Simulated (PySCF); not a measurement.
Timings for C7H10S: OPBE and PBE0

C7H10S (SMILES C=CC1CCCC1=S) has 18 atoms, and is taken here as neutral and with spin multiplicity 1. An NMR calculation at the PBE0/pcSseg-1 level (193 basis functions) needed 37 s in PySCF, on 1 thread of an Arm Neoverse V2. Every run below took under a minute.

Neighbour distances: C–S 1.62 Å, C–C 1.32 to 1.54 Å, C–H 1.08 to 1.10 Å. NMR calculations with field gradients and a triplet excitation, run with PySCF 2.14.0 (with in-house routines). Settings: density fitting. Each run used 1 thread of an Arm Neoverse V2.

Method  Basis                     Mean C shielding (ppm)  Mean H shielding (ppm)  HOMO–LUMO gap (eV)  Wall time  Notes
OPBE    MINI (54 functions)       138.8                   26.74                   2.13                7.0 s      continuum solvent, acetone
PBE0    pcSseg-1 (193 functions)  78.8                    28.28                   4.22                37 s

No cost ratio is given, since the runs differ in settings.

Each time is the wall time of a single run on a host shared with other jobs, which makes it rough. Results belong to these settings; their convergence is not shown here.
